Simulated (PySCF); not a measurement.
# The cost of calculations on C4H4OS

C4H4OS (SMILES S=C1CC=CO1) has 10 atoms, and is taken here as neutral and with spin multiplicity 1. A run at the HSE06/def2-TZVP level (216 basis functions) took 36 s in PySCF, on 1 thread of an Arm Neoverse N1. Every run below took under a minute.

Neighbour distances: C–S 1.62 Å, C–O 1.35 to 1.38 Å, C–C 1.33 to 1.51 Å, C–H 1.09 to 1.10 Å. NMR calculation, computed with PySCF 2.14.0 (with in-house routines). Settings: pcSseg-1 (129 functions); density fitting. PBE0 took 13 s on 1 thread of an Arm Neoverse N1. Result: mean C shielding 48.6 ppm, mean H shielding 26.31 ppm, HOMO–LUMO gap 4.90 eV.

The geometry is the same as above. Single point, run with PySCF 2.14.0 (with in-house routines). Settings: def2-TZVP (216 functions); density fitting. HSE06 took 36 s on 1 thread of an Arm Neoverse N1. Result: energy −627.94436 hartree, HOMO–LUMO gap 4.11 eV, dipole 4.04 D.

Each time is the wall time of a single run on a host shared with other jobs, which makes it rough. The results hold for the settings shown, and need not be converged.
